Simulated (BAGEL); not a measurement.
The cost of calculations on CH5BFO

CH5BFO (SMILES C[BH-](O)F) has 9 atoms, and is taken here with a charge of −1 and with spin multiplicity 1. A run at the B3LYP/6-311+G** level (118 basis functions) needed 12 s in BAGEL, on 1 thread of an Arm Neoverse V1.

Neighbour distances include: B–F 1.46 Å, B–O 1.48 Å, B–C 1.64 Å, O–H 0.96 Å. Single points, run with BAGEL 1.2.2. Settings: 6-311+G** (118 functions); density fitting with qzvpp-jkfit. Each one ran with 1 thread of an Arm Neoverse V1.

Method  Energy (hartree)  HOMO–LUMO gap (eV)  Wall time
HF      −239.93896        10.04               1.5 s
B3LYP   −241.25518        5.06                12 s
PBE0    −240.97545        5.42                11 s

No ratio to HF is drawn for B3LYP or PBE0, because of a very short run.

The B3LYP run was launched with:
    BAGEL_NUM_THREADS=1 BAGEL calc.json > calc.out

Each time is the wall time of a single run on a shared host, where other jobs can slow it. Results belong to these settings; their convergence is not shown here.
